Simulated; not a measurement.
# Timings for C10H30Si4: PBE, B3LYP and more

C10H30Si4 has 44 atoms, and is taken here with a charge of −1 and with spin multiplicity 2. A run at the B3LYP-D4/def2-TZVP level (638 basis functions) needed 6.0 s, on one NVIDIA H100 GPU and 2 threads of an AMD EPYC 7R13 (Zen 3), building on an earlier run. Every run below took under ten seconds.

Neighbour distances: Si–C 1.89 to 1.90 Å, C–C 1.53 Å, Si–H 1.51 Å, C–H 1.11 Å. Single points, computed with an electronic-structure code. Settings: def2-TZVP (638 functions); unrestricted; no search from other starts; density fitting. Hardware for each run: one NVIDIA H100 GPU and 2 threads of an AMD EPYC 7R13 (Zen 3).
- PBE-D4 (started from an earlier run): 6.0 s; energy −1556.20040 hartree
- B3LYP-D4 (started from an earlier run): 6.0 s; energy −1557.52099 hartree
- PBE0-D4: 7.5 s; energy −1556.38601 hartree

No ratio to PBE-D4 is drawn for B3LYP-D4 or PBE0-D4, because of different settings or a start from an earlier run. The highest filled level lies above zero in at least one run, where the extra charge is then held only by the finite basis.

The B3LYP-D4 run was launched with `dft run in.yaml --threads 2 --pin off --events-out ev --progress --plain --max-ram 22528MiB --backend cuda --devices 0, --max-vram 18GiB`.

Times are wall-clock times, each measured once on a host shared with other jobs, which makes it rough. Other jobs may have used the GPU too. The times of the program are those of a development build of December 2026. The results hold for the settings shown, and need not be converged.
